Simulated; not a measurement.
What LDA and CCSD(T) cost for C6H14Ge

C6H14Ge (SMILES C[CH](C)[Ge][CH](C)C) has 21 atoms, and is taken here as neutral and with spin multiplicity 1. A run at the CCSD(T)/def2-TZVPP level (430 basis functions) finished in 71 s, on one NVIDIA H100 GPU and 2 threads of an AMD EPYC 7R13 (Zen 3). Every run below took under five minutes.

Neighbour distances: Ge–C 2.01 to 2.02 Å, C–C 1.52 to 1.53 Å, C–H 1.09 to 1.10 Å. Single points, computed with an electronic-structure code. Each run used one NVIDIA H100 GPU and 2 threads of an AMD EPYC 7R13 (Zen 3).

Method      Basis                       Energy (hartree)  Correlation energy (hartree)  HOMO–LUMO gap (eV)  Dipole (D)  Wall time  Notes
LDA         def2-TZVPP (430 functions)  −2308.69715       –                             1.62                –           8.0 s
revPBE-D4   def2-TZVPP (430 functions)  −2313.94172       –                             1.81                –           4.2 s
B97M-V      def2-TZVPP (430 functions)  −2313.73982       –                             2.09                –           6.5 s
r²SCAN-D4   def2-TZVPP (430 functions)  −2313.96263       –                             2.05                1.14        8.0 s      also forces
HSE06-D4    def2-TZVPP (430 functions)  −2313.56254       –                             2.81                –           9.0 s
PBE0-D4     def2-TZVPP (430 functions)  −2313.57853       –                             3.58                –           7.5 s
r²SCANh-D4  def2-TZVPP (430 functions)  −2313.94789       –                             2.74                –           8.5 s
PBE-QIDH    def2-TZVPP (430 functions)  −2313.20390       –                             –                   –           12 s       15 frozen orbitals
MP2         def2-QZVPP (851 functions)  −2312.45539       −1.63344                      –                   –           29 s       15 frozen orbitals
RPA@PBE     def2-TZVPP (430 functions)  −2312.85488       −2.16712                      –                   –           19 s       15 frozen orbitals
CCSD(T)     def2-TZVPP (430 functions)  −2312.19781       −1.42855                      –                   –           71 s       15 frozen orbitals

No ratio to LDA/def2-TZVPP is drawn for the higher levels, because of different settings or a GPU on a shared host.

The CCSD(T)/def2-TZVPP run was launched with:
    dft run in.yaml --threads 2 --pin off --events-out ev --progress --plain --max-ram 32768MiB --backend cuda --devices 0, --max-vram 18GiB

Times are wall-clock times, each measured once on a host shared with other jobs, which makes it rough. Other jobs may have used the GPU too. The times of the program are those of a development build of December 2026. Unless noted, its times include a search for a lower state from other starts. Results belong to these settings; their convergence is not shown here.
